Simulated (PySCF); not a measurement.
# The cost of calculations on C4H12PS

C4H12PS (SMILES CSC[PH+](C)C) has 18 atoms, and is taken here with a charge of +1 and with spin multiplicity 1. An NMR calculation at the B3LYP/pcSseg-1 level (176 basis functions) needed 28 s in PySCF, on 1 thread of an Arm Neoverse V1. Every run below took under a minute.

Neighbour distances: C–S 1.81 Å, C–P 1.79 to 1.82 Å, P–H 1.41 Å, C–H 1.10 Å. NMR calculations, computed with PySCF 2.14.0 (with in-house routines). Settings: pcSseg-1 (176 functions); density fitting. Hardware for each run: 1 thread of an Arm Neoverse V1.

| Method | Mean C shielding (ppm) | Mean H shielding (ppm) | HOMO–LUMO gap (eV) | Wall time | Notes |
| --- | --- | --- | --- | --- | --- |
| B3LYP | 163.8 | 28.81 | 6.48 | 28 s |  |
| PBE0 | 170.1 | 28.67 | 7.31 | 34 s | continuum solvent, tetrahydrofuran |

No ratio is drawn from the two times, since the runs differ in settings.

Each time is the wall time of a single run on a shared host, where other jobs can slow it. Results belong to these settings; their convergence is not shown here.
